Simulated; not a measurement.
# What PBE and HSE06 cost for Zr31SiO64

The system is a supercell of composition Zr31SiO64 with a charge of −1 per cell. A run at the HSE06 level (96 atoms, 1×1×1 k mesh) finished in 7.5 min, on 8 threads of an AMD EPYC 7R43 (Zen 3), building on an earlier run. Every run below took under ten minutes.

Cell: 96 atoms, edges of 10.379, 10.483 and 10.758 Å, angles of 90°, 99.7° and 90°, 12.02 Å³ per atom. Single points with forces, computed with an electronic-structure code. Settings: a 1×1×1 k mesh; spin-polarised; total moment held. Each one ran with 8 threads of an AMD EPYC 7R43 (Zen 3).

| Method | Basis | Gap (eV) | Largest force (eV/Å) | Net moment (μB) | Wall time | Notes |
| --- | --- | --- | --- | --- | --- | --- |
| PBE | PAW (an earlier set), 420 eV | 1.19 | 0.006 | 1.00 | 12 s | started from an earlier run |
| r²SCAN | PAW (an earlier set), 500 eV | 1.71 | 0.567 | 1.00 | 54 s |  |
| HSE06 | PAW (an earlier set), 420 eV | 2.39 | 0.616 | 1.00 | 7.5 min | started from an earlier run; also populations, field gradients and analysis of states |

No ratio to PBE is drawn for r²SCAN or HSE06, since the runs differ in settings. The gap is 1.20 eV wider with HSE06 than with PBE.

The HSE06 run was launched with `dft run input.yaml --threads 8 --pin off --max-ram 19783MiB --backend cpu --events-out ev --progress --plain --runs-dir out`.

Times are wall-clock times, each measured once on a shared host, where other jobs can slow it. The times of the program are those of a development build of December 2026. With spin, its times can include a search for a lower state. Gaps lie between the cell's highest filled and lowest empty level on the k mesh. Results belong to these settings; their convergence is not shown here.
